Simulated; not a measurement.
# What r²SCAN and CCSD(T) cost for BSi3H8Cl

BSi3H8Cl (SMILES B[Si]([SiH3])([SiH3])Cl) has 13 atoms, and is taken here as neutral and with spin multiplicity 1. A run at the CCSD(T)/def2-SVP level (126 basis functions) needed 26 s, on 2 threads of an AMD EPYC (Zen 3). Every run below took under a minute.

Neighbour distances include: Si–Cl 2.10 Å, Si–Si 2.35 Å, B–Si 1.99 Å, Si–H 1.49 to 1.50 Å. Single points, computed with an electronic-structure code. Each run used 2 threads of an AMD EPYC (Zen 3).
- MP2 (def2-TZVPP, 311 functions; 21 frozen orbitals): 27 s; energy −1356.36857 hartree, correlation energy −0.66213 hartree
- CCSD(T) (def2-SVP, 126 functions; 21 frozen orbitals): 26 s; energy −1355.82691 hartree, correlation energy −0.61553 hartree

No cost ratio is given, since the runs differ in settings.

Another geometry was used too. Neighbour distances include: Si–Cl 2.10 Å, Si–Si 2.35 to 2.36 Å, B–Si 1.94 Å, Si–H 1.46 to 1.47 Å. Single point, computed with an electronic-structure code. Settings: def2-SVP (126 functions); no search from other starts. r²SCAN-D4 took 6.0 s on 2 threads of an AMD EPYC (Zen 3). Result: energy −1357.77002 hartree, HOMO–LUMO gap 3.53 eV.

The CCSD(T)/def2-SVP run was launched with `dft run input.yaml --threads 2 --pin off --max-ram 5220MiB --events-out events.jsonl --progress --plain --runs-dir runs`.

Times are wall-clock times, each measured once on a shared host, where other jobs can slow it. The times of the program are those of a development build of December 2026. Unless noted, its times include a search for a lower state from other starts. The results hold for the settings shown, and need not be converged.
